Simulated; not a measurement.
# Timings for MgAlH2OI: HF and r²SCAN

MgAlH2OI (SMILES [OH][AlH][Mg][I]) has 6 atoms, and is taken here as neutral and with spin multiplicity 1. A run at the r²SCAN-D4/def2-SVP level (86 basis functions) took 1.4 s, on 2 threads of an Arm Neoverse V2. Every run below took under ten seconds.

Neighbour distances include: Mg–I 2.64 Å, Mg–Al 2.52 Å, Al–O 1.65 Å, Al–H 1.59 Å. Single points, run with an electronic-structure code. Each one ran with 2 threads of an Arm Neoverse V2.

| Method | Basis | Energy (hartree) | Wall time | Notes |
| --- | --- | --- | --- | --- |
| r²SCAN-D4 | def2-SVP (86 functions) | −816.55838 | 1.4 s | no search from other starts; core potential |
| HF | STO-3G (52 functions) | −7361.89491 | 0.24 s |  |

No ratio is drawn from the two times, since the runs differ in settings.

The r²SCAN-D4/def2-SVP run was launched with `dft run input.yaml --threads 2 --pin off --max-ram 4350MiB --events-out events.jsonl --progress --plain --runs-dir runs`.

Each time is the wall time of a single run on a shared host, where other jobs can slow it. The program was a development build of December 2026, and later builds may differ in speed. Unless noted, its times include a search for a lower state from other starts. Results belong to these settings; their convergence is not shown here.
